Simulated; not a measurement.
# Timings for CaCl2: PBE, CCSD(T) and more

CaCl2 has 3 atoms, and is taken here as neutral and with spin multiplicity 5, which need not be its ground state. A run at the CCSD(T)/def2-TZVPP level (120 basis functions) finished in 16 s, on 4 threads of an Intel Xeon at 2.5 GHz, building on an earlier run. Every run below took under five minutes.

Neighbour distances: Ca–Cl 3.23 Å. Single points, run with an electronic-structure code. Settings: unrestricted; started from an earlier run. Each run used 4 threads of an Intel Xeon at 2.5 GHz.

| Method | Basis | Energy (hartree) | Correlation energy (hartree) | Wall time | Notes |
| --- | --- | --- | --- | --- | --- |
| PBE-D4 | def2-TZVP (110 functions) | −1597.19715 | – | 40 s | no search from other starts |
| revPBE-D4 | def2-TZVP (110 functions) | −1597.53395 | – | 60 s | no search from other starts |
| r²SCAN-D4 | def2-TZVP (110 functions) | −1597.69609 | – | 13 s | no search from other starts |
| HF | def2-TZVP (110 functions) | −1595.66082 | – | 2.8 s | no search from other starts |
| PBE0-D4 | def2-TZVP (110 functions) | −1597.32105 | – | 1.7 min |  |
| r²SCAN0-D4 | def2-TZVP (110 functions) | −1597.69626 | – | 14 s | no search from other starts |
| r²SCANh-D4 | def2-TZVP (110 functions) | −1597.69577 | – | 19 s | no search from other starts |
| MP2 | def2-TZVP (110 functions) | −1596.15205 | −0.49123 | 3.3 s | 15 frozen orbitals; no search from other starts |
| RPA@PBE | def2-TZVP (110 functions) | −1596.50316 | −0.88990 | 66 s | 15 frozen orbitals; no search from other starts |
| CCSD(T) | def2-TZVPP (120 functions) | −1596.23828 | −0.57734 | 16 s | 15 frozen orbitals; no search from other starts |

No ratio to PBE-D4/def2-TZVP is drawn for the higher levels, because of different settings or a start from an earlier run.

The CCSD(T)/def2-TZVPP run was launched with `dft run in.yaml --threads 4 --pin off --events-out ev --progress --plain --max-ram 3916MiB`.

Each time is the wall time of a single run on a shared host, where other jobs can slow it. The program was a development build of December 2026, and later builds may differ in speed. Unless noted, its times include a search for a lower state from other starts. The results hold for the settings shown, and need not be converged.
